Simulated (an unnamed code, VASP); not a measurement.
# Al13Si3C3N13 at 2 levels of theory: results, times and hardware

The system is a periodic cell of composition Al13Si3C3N13. A run at the r²SCAN level (96 atoms, 1×1×1 shifted k mesh) took 16 s in the unnamed code, on one NVIDIA H100 GPU and 2 threads of an AMD EPYC 7R13 (Zen 3).

Cell: 96 atoms, space group P1, edges of 9.351, 10.781 and 9.977 Å, angles of 90°, 10.48 Å³ per atom. Single point with forces, populations and analysis of states, computed with the unnamed code. Settings: plane waves to 500 eV with PAW; a 1×1×1 shifted k mesh; no spin polarisation; symmetry off. r²SCAN took 16 s on one NVIDIA H100 GPU and 2 threads of an AMD EPYC 7R13 (Zen 3). Result: gap 3.74 eV, largest force 0.119 eV/Å.

Another cell: 96 atoms, space group P1, edges of 9.320, 10.762 and 9.991 Å, angles of 90°, 10.44 Å³ per atom. Single point with forces and stress, computed with VASP 6.6.1. Settings: plane waves to 520 eV with PAW (Al, C, N, Si); a 1×1×1 shifted k mesh; no spin polarisation; symmetry off; PBEsol with 1 MPI rank on an AMD EPYC 7R43 (Zen 3). Result: gap 1.81 eV, pressure 1.4 GPa, largest force 4.698 eV/Å.

The forces show that the atoms are well away from equilibrium.

The r²SCAN run was launched with `dft run in.yaml --threads 2 --pin off --max-ram 30400MiB --runs-dir r --events-out ev --progress --plain --backend cuda --devices 0, --max-vram 18GiB`.

Each time is the wall time of a single run on a shared host, where other jobs can slow it. Other jobs may have used the GPU too. The unnamed code was a development build of December 2026, and later builds may differ in speed. Gaps are read on the k mesh, which can miss the band edges. Results belong to these settings; their convergence is not shown here.
